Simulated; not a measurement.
CH2AlFSi at 2 levels of theory: results, times and hardware

CH2AlFSi (SMILES [F][AlH][CH]=[Si]) has 6 atoms, and is taken here as neutral and with spin multiplicity 1. A run at the CCSD(T)/def2-TZVP level (148 basis functions) finished in 29 s, on 1 thread of an Arm Neoverse V1.

Neighbour distances include: Al–F 1.67 Å, Si–C 1.70 Å, Al–C 1.92 Å, Al–H 1.58 Å. Single points, run with an electronic-structure code. Each run used 1 thread of an Arm Neoverse V1.

Method   Basis                       Energy (hartree)  Correlation energy (hartree)  HOMO–LUMO gap (eV)  Dipole (D)  Wall time  Notes
PBE0     def2-TZVPD (181 functions)  −670.77669        –                             4.54                2.51        8.1 s      also forces
CCSD(T)  def2-TZVP (148 functions)   −670.03772        −0.62609                      –                   –           29 s       12 frozen orbitals

No cost ratio is given, since the runs differ in settings.

The CCSD(T)/def2-TZVP run was launched with:
    dft run input.yaml --threads 1 --pin off --max-ram 2610MiB --events-out events.jsonl --progress --plain --runs-dir runs

Times are wall-clock times, each measured once on a shared host, where other jobs can slow it. The program was a development build of December 2026, and later builds may differ in speed. Unless noted, its times include a search for a lower state from other starts. Results belong to these settings; their convergence is not shown here.
